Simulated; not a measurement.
# How long does B3LYP take for SnH5O3Cl?

SnH5O3Cl has 10 atoms, and is taken here as neutral and with spin multiplicity 1. A geometry optimisation at the B3LYP-D4/def2-SVP level (111 basis functions) finished in 56 s, on 2 threads of an AMD EPYC 9R45 (Zen 5). Every run below took under five minutes.

Neighbour distances at the start: Sn–O 1.98 to 1.99 Å, Sn–H 1.73 Å, Cl–H 1.33 Å, O–H 0.97 Å. No bond of normal length joins SnH4O3 and HCl, which come within 1.86 Å. Geometry optimisation, run with an electronic-structure code. Settings: def2-SVP (111 functions); core potential. B3LYP-D4 took 56 s on 2 threads of an AMD EPYC 9R45 (Zen 5). Result: energy −902.98493 hartree, dipole 3.64 D.

Neighbour distances at the start: Sn–O 1.97 to 1.99 Å, Sn–H 1.73 Å, Cl–H 1.33 Å, O–H 0.97 Å. No bond of normal length joins SnH4O3 and HCl, which come within 1.86 Å. Geometry optimisation, run with an electronic-structure code. Settings: def2-SVP (111 functions); core potential. r²SCAN took 73 s on 4 threads of an Arm Neoverse V2. Result: energy −902.82871 hartree, dipole 3.75 D.

The B3LYP-D4 run was launched with `dft run input.yaml --threads 2 --pin off --max-ram 3072MiB --backend cpu --events-out ev --progress --plain --runs-dir out`.

Times are wall-clock times, each measured once on a shared host, where other jobs can slow it. The program was a development build of December 2026, and later builds may differ in speed. Unless noted, its times include a search for a lower state from other starts. The results hold for the settings shown, and need not be converged.
